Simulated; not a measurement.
# C4H9ClGeO at 3 levels of theory: results, times and hardware

C4H9ClGeO (SMILES ClC1CO[CH]([GeH3])C1) has 16 atoms, and is taken here as neutral and with spin multiplicity 1. A run at the CCSD(T)/def2-SVP level (165 basis functions) finished in 2.6 min, on 2 threads of an Arm Neoverse V1. Every run below took under five minutes.

Neighbour distances include: Ge–C 1.97 Å, C–Cl 1.80 Å, C–O 1.41 to 1.42 Å, C–C 1.52 Å. Single points, computed with an electronic-structure code. Hardware for each run: 2 threads of an Arm Neoverse V1.

| Method | Basis | Energy (hartree) | Correlation energy (hartree) | Wall time | Notes |
| --- | --- | --- | --- | --- | --- |
| MP2 | def2-TZVPP (371 functions) | −2767.87671 | −1.36309 | 32 s | 19 frozen orbitals |
| CCSD(T) | def2-SVP (165 functions) | −2767.03491 | −1.20489 | 2.6 min | 19 frozen orbitals |

No cost ratio is given, since the runs differ in settings.

Another geometry was used too. Neighbour distances include: Ge–C 1.99 Å, C–Cl 1.78 Å, C–O 1.40 to 1.43 Å, C–C 1.52 to 1.53 Å. Single point, computed with an electronic-structure code. Settings: def2-SVP (165 functions); no search from other starts. r²SCAN-D4 took 5.1 s on 2 threads of an Arm Neoverse V1. Result: energy −2769.49513 hartree, HOMO–LUMO gap 5.93 eV.

The CCSD(T)/def2-SVP run was launched with `dft run input.yaml --threads 2 --pin off --max-ram 5220MiB --events-out events.jsonl --progress --plain --runs-dir runs`.

Each time is the wall time of a single run on a host shared with other jobs, which makes it rough. The times of the program are those of a development build of December 2026. Unless noted, its times include a search for a lower state from other starts. The results hold for the settings shown, and need not be converged.
